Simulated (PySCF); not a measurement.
# C8H8F at 2 levels of theory: results, times and hardware

C8H8F (SMILES C=CC1=C(F)C[CH+]C=C1) has 17 atoms, and is taken here with a charge of +1 and with spin multiplicity 1. A TDDFT calculation at the PBE0/def2-SVPD level (247 basis functions) finished in 42 s in PySCF, on 1 thread of an Arm Neoverse V2.

Neighbour distances: C–F 1.31 Å, C–C 1.33 to 1.46 Å, C–H 1.08 to 1.10 Å. TDDFT calculations with polarisability, computed with PySCF 2.14.0 (with in-house routines). Settings: density fitting. Hardware for each run: 1 thread of an Arm Neoverse V2.

| Method | Basis | Lowest singlet excitation (eV) | HOMO–LUMO gap (eV) | Wall time | Notes |
| --- | --- | --- | --- | --- | --- |
| B97-2 | pcSseg-1 (193 functions) | 2.54 | 2.88 | 19 s | 1 singlet and 2 triplets; Tamm–Dancoff |
| PBE0 | def2-SVPD (247 functions) | 2.46 | 3.19 | 42 s | 6 singlets and 2 triplets; also fields on a grid |

No cost ratio is given, since the runs differ in settings.

Each time is the wall time of a single run on a shared host, where other jobs can slow it. The results hold for the settings shown, and need not be converged.
